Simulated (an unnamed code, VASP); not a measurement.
# H2SeO3 at 2 levels of theory: results, times and hardware

The system is a crystal of composition H2SeO3. A relaxation of cell and atoms at the r²SCAN+rVV10 level (6 atoms, 6×6×6 k mesh) finished in 9.2 min in VASP, with 1 MPI rank on an Intel Xeon.

Starting cell: 6 atoms, space group R-3m, edges of 3.653 Å, angles of 89.7°, 8.13 Å³ per atom. Relaxation of cell and atoms, run with VASP 6.6.1. Settings: plane waves to 660 eV with PAW (H, O, Se); a 6×6×6 k mesh; no spin polarisation. r²SCAN+rVV10 took 9.2 min with 1 MPI rank on an Intel Xeon. Result: relaxed volume 7.91 Å³/atom, no gap.

The time of r²SCAN+rVV10 includes a first relaxation with PBE, which took 76 s.

Starting cell: 6 atoms, space group R-3m, edges of 4.409 Å, angles of 64.5°, 11.09 Å³ per atom. Relaxation of cell and atoms, run with the unnamed code. Further output: fields on a grid. Settings: plane waves to 420 eV with PAW; a 6×6×6 k mesh; no spin polarisation; PBEsol on 2 threads of an Intel Xeon at 2.5 GHz (Skylake/Cascade Lake). Result: relaxed volume 8.13 Å³/atom, no gap.

Each step of the r²SCAN+rVV10 run was launched with `mpirun -np 1 vasp_std > vasp.out`.

Times are wall-clock times, each measured once on a host shared with other jobs, which makes it rough. The unnamed code was a development build of December 2026. The results hold for the settings shown, and need not be converged.
